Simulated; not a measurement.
# CH5FGeSn: results and run times by method

CH5FGeSn (SMILES [CH3][GeH]([F])[SnH]) has 9 atoms, and is taken here as neutral and with spin multiplicity 1. A run at the CCSD(T)/def2-SVP level (111 basis functions) finished in 19 s, on 2 threads of an Arm Neoverse V1. Every run below took under a minute.

Neighbour distances include: Sn–Ge 2.71 Å, Ge–F 1.77 Å, Ge–C 1.97 Å, Sn–H 1.80 Å. Single points, run with an electronic-structure code. Settings: core potential. Hardware for each run: 2 threads of an Arm Neoverse V1.
- PBE0 (def2-TZVPD, 232 functions; also forces): 11 s; energy −2431.94948 hartree, HOMO–LUMO gap 3.14 eV, dipole 2.52 D
- MP2 (def2-TZVPP, 230 functions; 15 frozen orbitals): 8.1 s; energy −2430.02006 hartree, correlation energy −0.99193 hartree
- CCSD(T) (def2-SVP, 111 functions; 15 frozen orbitals): 19 s; energy −2429.28775 hartree, correlation energy −0.70590 hartree

No ratio to PBE0/def2-TZVPD is drawn for MP2/def2-TZVPP or CCSD(T)/def2-SVP, since the runs differ in settings.

Another geometry was used too. Neighbour distances include: Sn–Ge 2.68 Å, Ge–F 1.82 Å, Ge–C 2.00 Å, Sn–H 1.79 Å. Single point, computed with an electronic-structure code. Settings: def2-SVP (111 functions); no search from other starts; core potential. r²SCAN-D4 took 2.4 s on 2 threads of an Arm Neoverse V1. Result: energy −2431.90924 hartree.

The CCSD(T)/def2-SVP run was launched with `dft run input.yaml --threads 2 --pin off --max-ram 4350MiB --events-out events.jsonl --progress --plain --runs-dir runs`.

Times are wall-clock times, each measured once on a host shared with other jobs, which makes it rough. The program was a development build of December 2026, and later builds may differ in speed. Unless noted, its times include a search for a lower state from other starts. The results hold for the settings shown, and need not be converged.
